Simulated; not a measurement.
# What r²SCAN and CCSD(T) cost for InPH3F3

InPH3F3 (SMILES F[PH2+][InH-]([F])[F]) has 8 atoms, and is taken here as neutral and with spin multiplicity 1. A run at the CCSD(T)/def2-SVP level (101 basis functions) took 14 s, on 2 threads of an Arm Neoverse V2. Every run below took under a minute.

Neighbour distances include: In–P 2.63 Å, In–F 1.96 to 2.06 Å, P–F 1.62 Å, In–H 1.70 Å. Single points, computed with an electronic-structure code. Settings: core potential. Each one ran with 2 threads of an Arm Neoverse V2.

| Method | Basis | Energy (hartree) | Correlation energy (hartree) | Wall time | Notes |
| --- | --- | --- | --- | --- | --- |
| MP2 | def2-TZVPP (227 functions) | −831.44115 | −1.20878 | 6.6 s | 12 frozen orbitals |
| CCSD(T) | def2-SVP (101 functions) | −830.53355 | −0.82512 | 14 s | 12 frozen orbitals |

No cost ratio is given, since the runs differ in settings.

Another geometry was used too. Neighbour distances include: In–P 2.67 Å, In–F 1.95 to 2.01 Å, P–F 1.63 Å, In–H 1.66 Å. Single point, run with an electronic-structure code. Settings: def2-SVP (101 functions); no search from other starts; core potential. r²SCAN-D4 took 2.0 s on 2 threads of an Arm Neoverse V2. Result: energy −832.44176 hartree, HOMO–LUMO gap 5.74 eV.

The CCSD(T)/def2-SVP run was launched with `dft run input.yaml --threads 2 --pin off --max-ram 5220MiB --events-out events.jsonl --progress --plain --runs-dir runs`.

Times are wall-clock times, each measured once on a host shared with other jobs, which makes it rough. The program was a development build of December 2026, and later builds may differ in speed. Unless noted, its times include a search for a lower state from other starts. The results hold for the settings shown, and need not be converged.
